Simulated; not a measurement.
# Si2N2H5Cl at 11 levels of theory: results, times and hardware

Si2N2H5Cl has 10 atoms, and is taken here as neutral and with spin multiplicity 1. A run at the CCSD(T)/def2-TZVPP level (258 basis functions) finished in 2.9 min, on 4 threads of an Intel Xeon Platinum 8259CL (Cascade Lake). Every run below took under five minutes.

Neighbour distances: Si–Cl 2.18 Å, Si–N 1.64 to 1.85 Å, Si–H 1.46 to 1.48 Å, N–H 1.01 to 1.02 Å. Single points, computed with an electronic-structure code. Hardware for each run: 4 threads of an Intel Xeon Platinum 8259CL (Cascade Lake).

| Method | Basis | Energy (hartree) | Correlation energy (hartree) | HOMO–LUMO gap (eV) | Dipole (D) | Wall time | Notes |
| --- | --- | --- | --- | --- | --- | --- | --- |
| LDA | def2-TZVPP (258 functions) | −1147.11403 | – | 1.15 | – | 3.4 s |  |
| revPBE-D4 | def2-TZVPP (258 functions) | −1151.61131 | – | 1.17 | – | 5.5 s |  |
| B97M-V | def2-TZVPP (258 functions) | −1151.53483 | – | 1.28 | – | 14 s |  |
| r²SCAN-D4 | def2-TZVPP (258 functions) | −1151.67885 | – | 1.28 | 4.27 | 10 s | also forces |
| BHLYP-D4 | def2-TZVPP (258 functions) | −1151.76212 | – | 3.72 | – | 7.0 s |  |
| HSE06-D4 | def2-TZVPP (258 functions) | −1151.27526 | – | 1.70 | – | 7.5 s |  |
| PBE0-D4 | def2-TZVPP (258 functions) | −1151.30143 | – | 2.41 | – | 7.0 s |  |
| PBE-QIDH | def2-TZVPP (258 functions) | −1151.01772 | – | – | – | 12 s | 17 frozen orbitals |
| MP2 | def2-QZVPP (474 functions) | −1150.23598 | −0.91837 | – | – | 40 s | 17 frozen orbitals |
| RPA@PBE | def2-TZVPP (258 functions) | −1150.62908 | −1.42474 | – | – | 12 s | 17 frozen orbitals |
| CCSD(T) | def2-TZVPP (258 functions) | −1150.21985 | −0.93931 | – | – | 2.9 min | 17 frozen orbitals |

With matching settings and hardware, PBE-QIDH/def2-TZVPP took about 3.4 times as long as LDA/def2-TZVPP, RPA@PBE/def2-TZVPP about 3.6 times and CCSD(T)/def2-TZVPP about 52 times. No ratio to LDA/def2-TZVPP is drawn for r²SCAN-D4/def2-TZVPP or MP2/def2-QZVPP, since the runs differ in settings.

The CCSD(T)/def2-TZVPP run was launched with `dft run in.yaml --threads 4 --pin off --events-out ev --progress --plain --max-ram 10444MiB`.

Each time is the wall time of a single run on a host shared with other jobs, which makes it rough. The times of the program are those of a development build of December 2026. Unless noted, its times include a search for a lower state from other starts. The results hold for the settings shown, and need not be converged.
